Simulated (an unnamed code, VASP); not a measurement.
# What r²SCAN cost for HfTa2N4

The system is a crystal of composition HfTa2N4. A run at the r²SCAN level (7 atoms, 10×10×8 k mesh) needed 1.7 min in the unnamed code, on 1 thread of an Arm Neoverse V1.

Starting cell: 7 atoms, space group C2/m, edges of 5.415, 5.415 and 3.260 Å, angles of 93.2°, 93.2° and 107.2°, 12.98 Å³ per atom. Relaxation of cell and atoms, run with VASP 6.6.1. Settings: plane waves to 600 eV with PAW (Hf_pv, N, Ta_pv); a 3×3×4 k mesh; no spin polarisation; PBE. Result: relaxed volume 11.90 Å³/atom, no gap.

Another cell: 7 atoms, space group C2/m, edges of 6.014, 6.014 and 5.318 Å, angles of 115.7°, 115.7° and 30.1°, 12.33 Å³ per atom. Single point with forces and stress, run with the unnamed code. Settings: plane waves to 500 eV with PAW; a 10×10×8 k mesh; no spin polarisation. r²SCAN took 1.7 min on 1 thread of an Arm Neoverse V1. Result: no gap, pressure −4.2 GPa, largest force 0.209 eV/Å.

The r²SCAN run was launched with `dft run input.yaml --threads 1 --pin off --max-ram 2560MiB --backend cpu --events-out ev --progress --plain --runs-dir out`.

Each time is the wall time of a single run on a shared host, where other jobs can slow it. The times of the unnamed code are those of a development build of December 2026. The 3×3×4 mesh is coarse, and a denser one would cost more. Results belong to these settings; their convergence is not shown here.
